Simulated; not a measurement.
CH7Si2 at 6 levels of theory: results, times and hardware

CH7Si2 has 10 atoms, and is taken here with a charge of −1 and with spin multiplicity 1. A run at the CCSD(T)/def2-TZVPPD level (252 basis functions) needed 8.7 min, on 2 threads of an Arm Neoverse V2. Every run below took under ten minutes.

Neighbour distances: Si–Si 2.36 Å, Si–C 1.96 Å, Si–H 1.51 to 1.54 Å, C–H 1.10 Å. Single points, computed with an electronic-structure code. Settings: def2-TZVPPD (252 functions). Each run used 2 threads of an Arm Neoverse V2.

Method     Energy (hartree)  Correlation energy (hartree)  HOMO–LUMO gap (eV)  Wall time  Notes
PBE-D4     −620.98327        –                             –                   2.7 s
r²SCAN-D4  −621.25891        –                             –                   5.5 s
B3LYP-D4   −621.40748        –                             –                   3.5 s
PBE0-D4    −621.04845        –                             4.16                3.6 s
ωB97M-V    −621.25422        –                             –                   13 s
CCSD(T)    −620.35207        −0.53488                      –                   8.7 min    11 frozen orbitals

With matching settings and hardware, r²SCAN-D4 took about 2.0 times as long as PBE-D4, ωB97M-V about 4.8 times and CCSD(T) about 190 times.

The CCSD(T) run was launched with:
    dft run in.yaml --threads 2 --pin off --events-out ev --progress --plain --max-ram 4352MiB

Each time is the wall time of a single run on a shared host, where other jobs can slow it. The program was a development build of December 2026, and later builds may differ in speed. Unless noted, its times include a search for a lower state from other starts. The results hold for the settings shown, and need not be converged.
